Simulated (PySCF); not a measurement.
How long does PBE0 take for C7H11NO?

C7H11NO (SMILES CCNCCC#CC=O) has 20 atoms, and is taken here as neutral and with spin multiplicity 1. A run at the PBE0/def2-SVP level (181 basis functions) finished in 14 s in PySCF, on 1 thread of an Arm Neoverse V2. Every run below took under a minute.

Neighbour distances include: C–O 1.20 Å, C–N 1.45 Å, C–C 1.21 to 1.53 Å, N–H 1.02 Å. NMR calculation, computed with PySCF 2.14.0 (with in-house routines). Settings: 6-31G* (148 functions); density fitting. B97-2 took 19 s on 1 thread of an Arm Neoverse V2. Result: mean C shielding 128.7 ppm, mean H shielding 29.76 ppm, HOMO–LUMO gap 4.60 eV.

The geometry is the same as above. Single point, run with PySCF 2.14.0 (with in-house routines). Settings: def2-SVP (181 functions); density fitting. PBE0 took 14 s on 1 thread of an Arm Neoverse V2. Result: energy −402.48573 hartree, HOMO–LUMO gap 4.87 eV, dipole 3.06 D.

Each time is the wall time of a single run on a host shared with other jobs, which makes it rough. The results hold for the settings shown, and need not be converged.
